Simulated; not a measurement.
# How long does MP2 take for C9H24AlAs?

C9H24AlAs has 35 atoms, and is taken here as neutral and with spin multiplicity 1. A run at the MP2/def2-SVP level (296 basis functions) finished in 17 s, on 4 threads of an Arm Neoverse V1, building on an earlier run. Every run below took under a minute.

Neighbour distances include: Al–As 2.62 Å, C–As 1.96 Å, Al–C 2.01 Å, C–C 1.54 Å. Single points, computed with an electronic-structure code. Settings: no search from other starts. Hardware for each run: 4 threads of an Arm Neoverse V1.
- PBE-D4 (def2-SVP, 296 functions; started from an earlier run): 8.0 s; energy −2834.15441 hartree, HOMO–LUMO gap 4.82 eV
- r²SCAN-D4 (def2-TZVP, 508 functions; started from an earlier run): 30 s; energy −2835.61825 hartree, HOMO–LUMO gap 5.13 eV
- HF (6-31G, 169 functions): 3.5 s; energy −2830.38471 hartree, HOMO–LUMO gap 13.40 eV
- B3LYP-D4 (6-31G, 169 functions): 7.5 s; energy −2835.39874 hartree, HOMO–LUMO gap 6.68 eV
- PBE0-D4 (def2-SVP, 296 functions; started from an earlier run): 17 s; energy −2834.32869 hartree, HOMO–LUMO gap 6.90 eV
- MP2 (def2-SVP, 296 functions; 23 frozen orbitals; started from an earlier run): 17 s; energy −2831.94022 hartree, correlation energy −1.63675 hartree

On like hardware and at like settings, B3LYP-D4/6-31G took about 2.1 times as long as HF/6-31G. No ratio to HF/6-31G is drawn for PBE0-D4/def2-SVP or MP2/def2-SVP, since the runs differ in settings.

The MP2/def2-SVP run was launched with `dft run in.yaml --threads 4 --pin off --events-out ev --progress --plain --max-ram 6963MiB`.

Each time is the wall time of a single run on a shared host, where other jobs can slow it. The times of the program are those of a development build of December 2026. The results hold for the settings shown, and need not be converged.
